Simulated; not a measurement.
The cost of calculations on Na26BaH27

The system is a supercell of composition Na26BaH27 with a charge of +1 per cell. A run at the r²SCAN level (54 atoms, 3×3×3 k mesh) needed 2.3 min, on 1 thread of an Arm Neoverse V2.

Starting cell: 54 atoms, edges of 10.125 Å, angles of 60°, 13.59 Å³ per atom. Relaxation of the atoms, computed with an electronic-structure code. Further output: populations and field gradients. Settings: plane waves to 420 eV with PAW; a 3×3×3 k mesh; no spin polarisation. PBE took 2.7 min on 1 thread of an Arm Neoverse V2. Result: gap 3.26 eV.

Cell: 54 atoms, edges of 10.125 Å, angles of 60°, 13.59 Å³ per atom. Its atoms' positions may differ from those above. Single point with forces, stress, populations and field gradients, run with an electronic-structure code. Settings: plane waves to 500 eV with PAW; a 3×3×3 k mesh; no spin polarisation. r²SCAN took 2.3 min on 1 thread of an Arm Neoverse V2. Result: gap 3.75 eV, largest force 0.035 eV/Å.

The r²SCAN run was launched with:
    dft run input.yaml --threads 1 --pin off --max-ram 3072MiB --backend cpu --events-out ev --progress --plain --runs-dir out

Times are wall-clock times, each measured once on a shared host, where other jobs can slow it. The times of the program are those of a development build of December 2026. Gaps lie between the cell's highest filled and lowest empty level on the k mesh. The results hold for the settings shown, and need not be converged.
